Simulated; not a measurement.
The cost of calculations on CuSiH2SF

CuSiH2SF (SMILES F[SiH][SH+][Cu]) has 6 atoms, and is taken here with a charge of +1 and with spin multiplicity 2. A run at the r²SCAN-D4/def2-SVP level (91 basis functions) took 4.5 s, on 2 threads of an Arm Neoverse V1.

Neighbour distances include: Cu–S 2.25 Å, Si–S 2.28 Å, Si–F 1.59 Å, S–H 1.33 Å. Single points, run with an electronic-structure code. Settings: unrestricted. Each run used 2 threads of an Arm Neoverse V1.

Method     Basis                    Energy (hartree)  Wall time  Notes
r²SCAN-D4  def2-SVP (91 functions)  −2428.38204       4.5 s      no search from other starts
HF         STO-3G (43 functions)    −2398.33121       14 s

No cost ratio is given, since the runs differ in settings. ⟨S²⟩ of the unrestricted determinant reaches 2.02, against 0.75 for a pure spin state.

The r²SCAN-D4/def2-SVP run was launched with:
    dft run input.yaml --threads 2 --pin off --max-ram 4350MiB --events-out events.jsonl --progress --plain --runs-dir runs

Each time is the wall time of a single run on a shared host, where other jobs can slow it. The times of the program are those of a development build of December 2026. Unless noted, its times include a search for a lower state from other starts. Results belong to these settings; their convergence is not shown here.
